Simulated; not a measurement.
What PBEsol and HSE06 cost for Si30C32As

The system is a supercell of composition Si30C32As. A run at the HSE06 level (63 atoms, 1×1×1 shifted k mesh) took 45 s, on one NVIDIA H100 GPU and 4 threads of an AMD EPYC 7R13 (Zen 3).

Cell: 63 atoms, edges of 8.714 Å, angles of 90°, 10.50 Å³ per atom. Single point with forces, populations and analysis of states, computed with an electronic-structure code. Settings: plane waves to 420 eV with PAW; a 1×1×1 shifted k mesh; spin-polarised; symmetry off. HSE06 took 45 s on one NVIDIA H100 GPU and 4 threads of an AMD EPYC 7R13 (Zen 3). Result: largest force 0.495 eV/Å.

At one k point in this cell, the results of HSE06 may be off.

Starting cell: 63 atoms, edges of 8.714 Å, angles of 90°, 10.50 Å³ per atom. Its atoms' positions may differ from those above. Relaxation of the atoms, computed with an electronic-structure code. Further output: populations and fields on a grid. Settings: plane waves to 420 eV with PAW; a 1×1×1 shifted k mesh; spin-polarised; symmetry off. PBEsol took 23 s on one NVIDIA H100 GPU and 4 threads of an AMD EPYC 7R13 (Zen 3). Result: gap 0.37 eV, net moment 1.00 μB.

The HSE06 run was launched with:
    dft run in.yaml --threads 4 --pin off --max-ram 42750MiB --runs-dir r --events-out ev --progress --plain --backend cuda --devices 0, --max-vram 37GiB

Each time is the wall time of a single run on a shared host, where other jobs can slow it. Other jobs may have used the GPU too. The program was a development build of December 2026, and later builds may differ in speed. With spin, its times can include a search for a lower state. Gaps lie between the cell's highest filled and lowest empty level on the k mesh. The 1×1×1 mesh is coarse, and a denser one would cost more. Some runs may not have reached the lowest state. Results belong to these settings; their convergence is not shown here.
